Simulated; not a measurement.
# C5H7FO at 2 levels of theory: results, times and hardware

C5H7FO (SMILES CC1C(=O)CC1F) has 14 atoms, and is taken here as neutral and with spin multiplicity 3, which need not be its ground state. A run at the PBE0/def2-SVPD level (202 basis functions) finished in 20 s, on 2 threads of an Intel Xeon at 2.5 GHz (Skylake/Cascade Lake). Every run below took under a minute.

Neighbour distances: C–F 1.37 Å, C–O 1.20 Å, C–C 1.52 to 1.55 Å, C–H 1.10 to 1.11 Å. Single point, computed with an electronic-structure code. Settings: def2-SVPD (202 functions); unrestricted. PBE0 took 20 s on 2 threads of an Intel Xeon at 2.5 GHz (Skylake/Cascade Lake). Result: energy −368.99716 hartree.

Another geometry was used too. Neighbour distances: C–F 1.37 Å, C–O 1.19 Å, C–C 1.52 to 1.54 Å, C–H 1.09 Å. Single point, computed with an electronic-structure code. Settings: def2-SVP (133 functions); unrestricted; no search from other starts. r²SCAN-D4 took 11 s on 2 threads of an Intel Xeon at 2.5 GHz (Skylake/Cascade Lake). Result: energy −369.17814 hartree.

The PBE0/def2-SVPD run was launched with `dft run input.yaml --threads 2 --pin off --max-ram 5220MiB --events-out events.jsonl --progress --plain --runs-dir runs`.

Times are wall-clock times, each measured once on a shared host, where other jobs can slow it. The times of the program are those of a development build of December 2026. Unless noted, its times include a search for a lower state from other starts. The results hold for the settings shown, and need not be converged.
